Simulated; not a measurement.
CH2B2BrLi at 2 levels of theory: results, times and hardware

CH2B2BrLi has 7 atoms, and is taken here as neutral and with spin multiplicity 1. A run at the r²SCAN-D4/def2-SVP level (93 basis functions) finished in 1.7 s, on 1 thread of an Intel Xeon 6975P-C (Granite Rapids).

Neighbour distances include: B–Br 1.92 Å, B–C 1.36 to 1.47 Å, Li–C 1.96 Å, Li–B 2.30 Å. Single points, computed with an electronic-structure code. Each run used 1 thread of an Intel Xeon 6975P-C (Granite Rapids).

Method     Basis                    Energy (hartree)  Wall time  Notes
r²SCAN-D4  def2-SVP (93 functions)  −2670.23165       1.7 s      no search from other starts
HF         STO-3G (40 functions)    −2639.29437       0.24 s

No cost ratio is given, since the runs differ in settings.

The r²SCAN-D4/def2-SVP run was launched with:
    dft run input.yaml --threads 1 --pin off --max-ram 2610MiB --events-out events.jsonl --progress --plain --runs-dir runs

Each time is the wall time of a single run on a shared host, where other jobs can slow it. The times of the program are those of a development build of December 2026. Unless noted, its times include a search for a lower state from other starts. Results belong to these settings; their convergence is not shown here.
